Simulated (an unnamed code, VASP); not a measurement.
Timings for Cd5Zn3Se8: HSE06 and more

The system is an interface cell of composition Cd5Zn3Se8. A run at the HSE06 level (16 atoms, 4×4×1 k mesh) needed 74 s in the unnamed code, on one NVIDIA H100 GPU and 4 threads of an AMD EPYC 7R13 (Zen 3).

Cell: 16 atoms, edges of 4.299, 4.299 and 22.786 Å, angles of 90°. Single points with forces, populations and analysis of states, run with the unnamed code. Settings: a 4×4×1 k mesh; no spin polarisation. Each one ran with one NVIDIA H100 GPU and 4 threads of an AMD EPYC 7R13 (Zen 3).

Method  Basis        Gap (eV)  Largest force (eV/Å)  Wall time  Notes
r²SCAN  PAW, 500 eV  1.17      0.050                 15 s
HSE06   PAW, 420 eV  1.65      0.038                 74 s       also fields on a grid

No ratio is drawn from the two times, since the runs differ in settings.

Another structure of this composition: 16 atoms, edges of 3.983, 3.983 and 25.166 Å, angles of 90°. Single point with forces and stress, computed with VASP 6.6.1. Settings: plane waves to 400 eV with PAW (Cd, Se, Zn); a 6×6×1 k mesh; no spin polarisation; PBEsol with 1 MPI rank on an AMD EPYC (Zen 5). Result: gap 0.53 eV, largest force 0.022 eV/Å.

The HSE06 run was launched with:
    dft run in.yaml --threads 4 --pin off --max-ram 61750MiB --runs-dir r --events-out ev --progress --plain --backend cuda --devices 0, --max-vram 37GiB

Each time is the wall time of a single run on a host shared with other jobs, which makes it rough. Other jobs may have used the GPU too. The times of the unnamed code are those of a development build of December 2026. Gaps lie between the cell's highest filled and lowest empty level on the k mesh. Results belong to these settings; their convergence is not shown here.
